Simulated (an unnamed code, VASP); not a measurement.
GeS2: results and run times by method

The system is a sheet of composition GeS2.

Cell: 3 atoms, edges of 3.513, 3.513 and 29.476 Å, angles of 90°. Single points with forces, stress, bands on a path, DOS, Bader charges, populations and fields on a grid, run with the unnamed code. Settings: an 8×8×1 k mesh; no spin polarisation. Each one ran with 1 thread of an Arm Neoverse V1.

Method  Basis        Gap (eV)  Largest force (eV/Å)  Wall time
PBE     PAW, 420 eV  1.35      0.000                 71 s
r²SCAN  PAW, 500 eV  1.75      0.373                 2.1 min

No ratio is drawn from the two times, since the runs differ in settings.

The cell is the same as above. Single point with forces and stress, run with VASP 6.6.1. Settings: plane waves to 410 eV with PAW (Ge_d, S); a 6×6×1 k mesh; no spin polarisation. HSE06 result: gap 2.54 eV, largest force 0.507 eV/Å.

The forces show that the atoms are well away from equilibrium.

Each step of the HSE06 run was launched with:
    mpirun -np 1 vasp_std > vasp.out

Each time is the wall time of a single run on a host shared with other jobs, which makes it rough. The unnamed code was a development build of December 2026, and later builds may differ in speed. Gaps are read on the k mesh, which can miss the band edges. The results hold for the settings shown, and need not be converged.
